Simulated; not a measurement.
# The cost of calculations on C12H21N

C12H21N (SMILES [C-]#[N+]CCCCCCCCCC=C) has 34 atoms, and is taken here as neutral and with spin multiplicity 1. A run at the MP2/def2-SVP level (287 basis functions) took 8.5 s, on 4 threads of an Intel Xeon Platinum 8375C (Ice Lake), building on an earlier run.

Neighbour distances: C–N 1.19 to 1.42 Å, C–C 1.34 to 1.54 Å, C–H 1.10 to 1.12 Å. Single points, run with an electronic-structure code. Settings: no search from other starts. Each one ran with 4 threads of an Intel Xeon Platinum 8375C (Ice Lake).

| Method | Basis | Energy (hartree) | Correlation energy (hartree) | HOMO–LUMO gap (eV) | Dipole (D) | Wall time | Notes |
| --- | --- | --- | --- | --- | --- | --- | --- |
| PBE-D4 | def2-SVP (287 functions) | −523.53693 | – | 5.61 | – | 3.8 s | started from an earlier run |
| r²SCAN-D4 | def2-TZVP (529 functions) | −524.47300 | – | 5.94 | 4.16 | 16 s | started from an earlier run; also forces |
| HF | 6-31G (159 functions) | −520.81776 | – | 14.50 | – | 2.3 s |  |
| B3LYP-D4 | 6-31G (159 functions) | −524.52349 | – | 7.50 | – | 3.5 s |  |
| PBE0-D4 | def2-SVP (287 functions) | −523.62058 | – | 7.83 | – | 7.0 s | started from an earlier run |
| MP2 | def2-SVP (287 functions) | −522.48761 | −1.82323 | – | – | 8.5 s | 13 frozen orbitals; started from an earlier run |

At the same numerical settings on the same kind of machine, B3LYP-D4/6-31G took about 1.5 times as long as HF/6-31G. No ratio to HF/6-31G is drawn for PBE0-D4/def2-SVP or MP2/def2-SVP, since the runs differ in settings.

The MP2/def2-SVP run was launched with `dft run in.yaml --threads 4 --pin off --events-out ev --progress --plain --max-ram 6963MiB`.

Times are wall-clock times, each measured once on a host shared with other jobs, which makes it rough. The program was a development build of December 2026, and later builds may differ in speed. The results hold for the settings shown, and need not be converged.
